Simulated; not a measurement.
# InSiOBrF at 2 levels of theory: results, times and hardware

InSiOBrF (SMILES [F][In][O][Si]Br) has 5 atoms, and is taken here as neutral and with spin multiplicity 2. A run at the r²SCAN-D4/def2-SVP level (104 basis functions) needed 3.9 s, on 2 threads of an Intel Xeon Platinum 8259CL (Cascade Lake). Every run below took under a minute.

Neighbour distances: In–F 2.11 Å, In–O 2.49 Å, Si–Br 2.25 Å, Si–O 1.52 Å. Single points, run with an electronic-structure code. Settings: unrestricted. Each run used 2 threads of an Intel Xeon Platinum 8259CL (Cascade Lake).
- r²SCAN-D4 (def2-SVP, 104 functions; no search from other starts; core potential): 3.9 s; energy −3228.34311 hartree
- HF (STO-3G, 64 functions): 11 s; energy −8684.97129 hartree

No cost ratio is given, since the runs differ in settings.

The r²SCAN-D4/def2-SVP run was launched with `dft run input.yaml --threads 2 --pin off --max-ram 4350MiB --events-out events.jsonl --progress --plain --runs-dir runs`.

Each time is the wall time of a single run on a shared host, where other jobs can slow it. The program was a development build of December 2026, and later builds may differ in speed. Unless noted, its times include a search for a lower state from other starts. The results hold for the settings shown, and need not be converged.
